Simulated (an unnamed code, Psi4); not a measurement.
# What CCSD(T) cost for C3H8Mg

C3H8Mg (SMILES C[CH](C)[MgH]) has 12 atoms, and is taken here as neutral and with spin multiplicity 1. A run at the CCSD(T)/def2-TZVPP level (237 basis functions) took 3.3 min in the unnamed code, on 4 threads of an Intel Xeon at 2.5 GHz.

Neighbour distances: Mg–C 2.11 Å, C–C 1.53 Å, Mg–H 1.71 Å, C–H 1.09 to 1.10 Å. Single points, run with the unnamed code. Each one ran with 4 threads of an Intel Xeon at 2.5 GHz.

| Method | Basis | Energy (hartree) | Correlation energy (hartree) | HOMO–LUMO gap (eV) | Dipole (D) | Wall time | Notes |
| --- | --- | --- | --- | --- | --- | --- | --- |
| LDA | def2-TZVPP (237 functions) | −317.11352 | – | 3.85 | – | 11 s |  |
| BLYP-D4 | def2-TZVPP (237 functions) | −319.16227 | – | 3.88 | – | 13 s |  |
| B97M-V | def2-TZVPP (237 functions) | −319.18204 | – | 4.20 | – | 36 s |  |
| r²SCAN-D4 | def2-TZVPP (237 functions) | −319.11068 | – | 4.53 | 0.49 | 17 s | also forces |
| HSE06-D4 | def2-TZVPP (237 functions) | −318.95007 | – | 4.96 | – | 14 s |  |
| LC-ωPBE | def2-TZVPP (237 functions) | −319.07042 | – | 10.04 | – | 11 s |  |
| PBE0-D4 | def2-TZVPP (237 functions) | −318.96409 | – | 5.71 | – | 13 s |  |
| B2PLYP | def2-TZVPP (237 functions) | −319.03065 | – | – | – | 16 s | 4 frozen orbitals |
| MP2 | def2-QZVPP (474 functions) | −318.70328 | −0.81980 | – | – | 58 s | 4 frozen orbitals |
| RPA@PBE | def2-TZVPP (237 functions) | −319.08735 | −1.25435 | – | – | 17 s | 4 frozen orbitals |
| CCSD(T) | def2-TZVPP (237 functions) | −318.68997 | −0.82078 | – | – | 3.3 min | 4 frozen orbitals |

On like hardware and at like settings, RPA@PBE/def2-TZVPP took about 1.1 times as long as B2PLYP/def2-TZVPP, and CCSD(T)/def2-TZVPP about 13 times. No ratio to B2PLYP/def2-TZVPP is drawn for MP2/def2-QZVPP, since the runs differ in settings.

Neighbour distances: Mg–C 2.11 Å, C–C 1.53 Å, Mg–H 1.71 Å, C–H 1.09 to 1.10 Å. Single points, run with Psi4 1.11. Settings: density fitting. Each one ran with 2 threads of an Intel Xeon Platinum 8259CL (Cascade Lake).

| Method | Basis | Energy (hartree) | Correlation energy (hartree) | HOMO–LUMO gap (eV) | Dipole (D) | Notes |
| --- | --- | --- | --- | --- | --- | --- |
| PBE-D4 | def2-TZVPP (237 functions) | −318.92193 | – | 3.92 | 0.55 |  |
| r²SCAN-D4 | def2-TZVPP (237 functions) | −319.11082 | – | 4.53 | 0.49 |  |
| B3LYP-D4 | def2-TZVPP (237 functions) | −319.26216 | – | 5.30 | 0.51 |  |
| MP2 | def2-QZVPP (474 functions) | −318.70298 | −0.81953 | – | – | 4 frozen orbitals; density fitting for correlation |
| CCSD(T) | def2-TZVPP (237 functions) | −318.69042 | −0.82126 | – | – | 4 frozen orbitals; density fitting for correlation |

No ratio to PBE-D4/def2-TZVPP is drawn for the higher levels, since the runs differ in settings.

The CCSD(T)/def2-TZVPP (unnamed code) run was launched with `dft run in.yaml --threads 4 --pin off --events-out ev --progress --plain --max-ram 10444MiB`.

Each time is the wall time of a single run on a shared host, where other jobs can slow it. The times of the unnamed code are those of a development build of December 2026. Unless noted, its times include a search for a lower state from other starts. The results hold for the settings shown, and need not be converged.
